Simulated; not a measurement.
# CH9AlGaNO at 2 levels of theory: results, times and hardware

CH9AlGaNO has 14 atoms, and is taken here as neutral and with spin multiplicity 1. A run at the r²SCAN-D4/def2-SVP level (137 basis functions) finished in 4.8 s, on 2 threads of an Intel Xeon at 2.5 GHz (Skylake/Cascade Lake).

Neighbour distances include: Ga–O 1.80 Å, Al–O 1.69 Å, Al–N 2.07 Å, C–N 1.46 Å. No bond of normal length joins CH7AlGaNO, H and H, which come within 0.80 Å. Single points, computed with an electronic-structure code. Hardware for each run: 2 threads of an Intel Xeon at 2.5 GHz (Skylake/Cascade Lake).
- r²SCAN-D4 (def2-SVP, 137 functions; no search from other starts): 4.8 s; energy −2340.26767 hartree
- HF (STO-3G, 51 functions): 5.1 s; energy −2310.11354 hartree

No cost ratio is given, since the runs differ in settings.

The r²SCAN-D4/def2-SVP run was launched with `dft run input.yaml --threads 2 --pin off --max-ram 4350MiB --events-out events.jsonl --progress --plain --runs-dir runs`.

Each time is the wall time of a single run on a host shared with other jobs, which makes it rough. The program was a development build of December 2026, and later builds may differ in speed. Unless noted, its times include a search for a lower state from other starts. The results hold for the settings shown, and need not be converged.
